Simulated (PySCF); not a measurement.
# Timings for C7H9NO: BHandHLYP, PBE0 and more

C7H9NO (SMILES C=C1CC1C(=C)NC=O) has 18 atoms, and is taken here as neutral and with spin multiplicity 1. An NMR calculation at the PBE0/pcSseg-1 level (198 basis functions) took 31 s in PySCF, on 1 thread of an Intel Xeon 6975P-C (Granite Rapids). Every run below took under a minute.

Neighbour distances include: C–O 1.20 Å, C–N 1.35 to 1.41 Å, C–C 1.31 to 1.53 Å, N–H 1.01 Å. NMR calculations, computed with PySCF 2.14.0 (with in-house routines). Settings: density fitting. Hardware for each run: 1 thread of an Intel Xeon 6975P-C (Granite Rapids).
- BHandHLYP (6-31G, 99 functions; also field gradients and fields on a grid): 15 s; mean C shielding 106.8 ppm, mean H shielding 28.54 ppm, HOMO–LUMO gap 8.26 eV
- LC-ωPBE (pcSseg-1, 198 functions): 39 s; mean C shielding 87.8 ppm, mean H shielding 27.18 ppm, HOMO–LUMO gap 10.96 eV
- PBE0 (pcSseg-1, 198 functions; also field gradients and fields on a grid): 31 s; mean C shielding 86.2 ppm, mean H shielding 27.09 ppm, HOMO–LUMO gap 6.12 eV

No ratio to BHandHLYP/6-31G is drawn for LC-ωPBE/pcSseg-1 or PBE0/pcSseg-1, since the runs differ in settings.

Each time is the wall time of a single run on a shared host, where other jobs can slow it. Results belong to these settings; their convergence is not shown here.
